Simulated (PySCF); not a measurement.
Timings for HfN3H6: M06-L and TPSSh

HfN3H6 has 10 atoms, and is taken here with a charge of +1 and with spin multiplicity 1. A run at the TPSSh level (104 basis functions) needed 9.3 s in PySCF, on 2 threads of an Arm Neoverse V1, building on an earlier run. Every run below took under a minute.

Neighbour distances: Hf–N 1.98 Å, N–H 1.02 Å. Single points with forces, run with PySCF 2.14.0. Settings: Hf def2-SVP with ECP60, N def2-SVP, H def2-SVP (104 functions); density fitting; started from an earlier run. Hardware for each run: 2 threads of an Arm Neoverse V1.

Method  Energy (hartree)  HOMO–LUMO gap (eV)  Wall time
M06-L   −215.63494        4.39                10 s
TPSSh   −215.62293        4.54                9.3 s

No ratio is drawn from the two times, because of a start from an earlier run.

The TPSSh run was launched with:
    OMP_NUM_THREADS=2 python run.py

Times are wall-clock times, each measured once on a host shared with other jobs, which makes it rough. Results belong to these settings; their convergence is not shown here.
